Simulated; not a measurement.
# How long does PBE0 take for ZrH4O2ClF?

ZrH4O2ClF has 9 atoms, and is taken here as neutral and with spin multiplicity 1. A geometry optimisation at the PBE0-D4/def2-SVP level (111 basis functions) finished in 44 s, on 2 threads of an AMD EPYC 9R45 (Zen 5).

Neighbour distances at the start include: Zr–Cl 2.36 Å, Zr–O 1.89 Å, Zr–H 1.86 Å, F–H 0.93 Å. No bond of normal length joins ZrH3O2Cl and HF, which come within 1.85 Å. Geometry optimisation, computed with an electronic-structure code. Settings: def2-SVP (111 functions); core potential. PBE0-D4 took 44 s on 2 threads of an AMD EPYC 9R45 (Zen 5). Result: energy −759.46397 hartree, dipole 3.98 D.

Neighbour distances at the start include: Zr–Cl 2.37 Å, Zr–O 1.90 to 1.91 Å, Zr–H 1.86 Å, F–H 0.93 Å. No bond of normal length joins ZrH3O2Cl and HF, which come within 1.85 Å. Geometry optimisation, run with an electronic-structure code. Settings: def2-SVP (111 functions); core potential. r²SCAN-D4 took 92 s on 4 threads of an Arm Neoverse V1. Result: energy −759.76667 hartree, dipole 3.95 D.

The PBE0-D4 run was launched with `dft run input.yaml --threads 2 --pin off --max-ram 3072MiB --backend cpu --events-out ev --progress --plain --runs-dir out`.

Times are wall-clock times, each measured once on a host shared with other jobs, which makes it rough. The program was a development build of December 2026, and later builds may differ in speed. Unless noted, its times include a search for a lower state from other starts. The results hold for the settings shown, and need not be converged.
